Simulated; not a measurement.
Timings for C6H5N3O2W: PBE, RPA@PBE and more

C6H5N3O2W has 17 atoms, and is taken here as neutral and with spin multiplicity 3, which need not be its ground state. A run at the RPA@PBE/def2-TZVP level (411 basis functions) finished in 5.5 s, on one NVIDIA H100 GPU and 2 threads of an AMD EPYC 7R13 (Zen 3), building on an earlier run. Every run below took under ten seconds.

Neighbour distances include: W–N 1.87 Å, W–C 2.08 to 2.45 Å, N–O 1.19 Å, C–N 1.17 Å. Single points, computed with an electronic-structure code. Settings: def2-TZVP (411 functions); unrestricted; no search from other starts; core potential; started from an earlier run. Hardware for each run: one NVIDIA H100 GPU and 2 threads of an AMD EPYC 7R13 (Zen 3).

Method      Energy (hartree)  Correlation energy (hartree)  Wall time  Notes
LDA         −609.07519        –                             3.2 s      density fitting
PBE-D4      −613.09355        –                             2.9 s      density fitting
r²SCAN-D4   −613.39395        –                             4.4 s      density fitting
LC-ωPBE     −613.22676        –                             4.4 s      density fitting
PBE0-D4     −613.00674        –                             3.4 s      density fitting
r²SCANh-D4  −613.32292        –                             4.7 s      density fitting
RPA@PBE     −613.13607        −3.64256                      5.5 s      11 frozen orbitals

No ratio to PBE-D4 is drawn for the higher levels, because of different settings or a start from an earlier run. ⟨S²⟩ of the unrestricted determinant reaches 2.38, against 2.00 for a pure spin state.

The RPA@PBE run was launched with:
    dft run in.yaml --threads 2 --pin off --events-out ev --progress --plain --max-ram 22528MiB --backend cuda --devices 0, --max-vram 18GiB

Each time is the wall time of a single run on a shared host, where other jobs can slow it. Other jobs may have used the GPU too. The times of the program are those of a development build of December 2026. The results hold for the settings shown, and need not be converged.
